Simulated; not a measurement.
# What HF and r²SCAN cost for C5H6FN3

C5H6FN3 (SMILES Fc1cn(C2CC2)nn1) has 15 atoms, and is taken here as neutral and with spin multiplicity 1. A run at the r²SCAN-D4/def2-SVP level (156 basis functions) needed 2.4 s, on 4 threads of an Arm Neoverse V1. Every run below took under ten seconds.

Neighbour distances include: C–F 1.33 Å, N–N 1.28 to 1.32 Å, C–N 1.34 to 1.42 Å, C–C 1.38 to 1.50 Å. Single points, run with an electronic-structure code. Each run used 4 threads of an Arm Neoverse V1.

| Method | Basis | Energy (hartree) | Wall time | Notes |
| --- | --- | --- | --- | --- |
| r²SCAN-D4 | def2-SVP (156 functions) | −457.57614 | 2.4 s | no search from other starts |
| HF | STO-3G (51 functions) | −449.69390 | 0.24 s |  |

No cost ratio is given, since the runs differ in settings.

The r²SCAN-D4/def2-SVP run was launched with `dft run input.yaml --threads 4 --pin off --max-ram 7830MiB --events-out events.jsonl --progress --plain --runs-dir runs`.

Each time is the wall time of a single run on a host shared with other jobs, which makes it rough. The times of the program are those of a development build of December 2026. Unless noted, its times include a search for a lower state from other starts. Results belong to these settings; their convergence is not shown here.
